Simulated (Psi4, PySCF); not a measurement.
# BH4: results and run times by method

BH4 has 5 atoms, and is taken here with a charge of −2 and with spin multiplicity 2. A run at the TPSSh-D3(BJ)/ma-def2-SVP level (38 basis functions) finished in 1.4 s in PySCF, on 1 thread of an Arm Neoverse V1.

Neighbour distances: B–H 1.25 Å. Single point, run with PySCF 2.14.0 (with in-house routines). Settings: ma-def2-SVP (38 functions); unrestricted; density fitting. TPSSh-D3(BJ) took 1.4 s on 1 thread of an Arm Neoverse V1. Result: energy −27.04879 hartree.

The highest filled level lies above zero in at least one run, where the extra charge is then held only by the finite basis.

Another geometry was used too. Neighbour distances: B–H 1.23 Å. Single point, computed with Psi4 1.11. Settings: 6-311G(2df,2pd) (86 functions); unrestricted; density fitting; RPBE-D3(BJ)+ATM. Result: energy −26.94447 hartree.

The highest filled level lies above zero in at least one run, where the extra charge is then held only by the finite basis.

Times are wall-clock times, each measured once on a host shared with other jobs, which makes it rough. The results hold for the settings shown, and need not be converged.
